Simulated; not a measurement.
# The cost of calculations on CsSrB3H12

The system is a periodic cell of composition CsSrB3H12. A run at the r²SCAN level (34 atoms, 4×4×5 k mesh) finished in 4.6 min, on 1 thread of an Arm Neoverse V1. Every run below took under five minutes.

Cell: 34 atoms, space group P2_12_12, edges of 8.378, 8.408 and 6.212 Å, angles of 90°, 12.87 Å³ per atom. Single points with forces, stress, populations and field gradients, run with an electronic-structure code. Settings: a 4×4×5 k mesh; no spin polarisation. Hardware for each run: 1 thread of an Arm Neoverse V1.

| Method | Basis | Gap (eV) | Pressure (GPa) | Largest force (eV/Å) | Wall time | Notes |
| --- | --- | --- | --- | --- | --- | --- |
| PBE | PAW, 420 eV | 5.33 | −0.1 | 0.156 | 2.8 min | also fields on a grid |
| r²SCAN | PAW, 500 eV | 5.79 | −1.0 | 0.209 | 4.6 min |  |

No ratio is drawn from the two times, since the runs differ in settings.

The r²SCAN run was launched with `dft run input.yaml --threads 1 --pin off --max-ram 2560MiB --backend cpu --events-out ev --progress --plain --runs-dir out`.

Each time is the wall time of a single run on a shared host, where other jobs can slow it. The program was a development build of December 2026, and later builds may differ in speed. Gaps are read on the k mesh, which can miss the band edges. The results hold for the settings shown, and need not be converged.
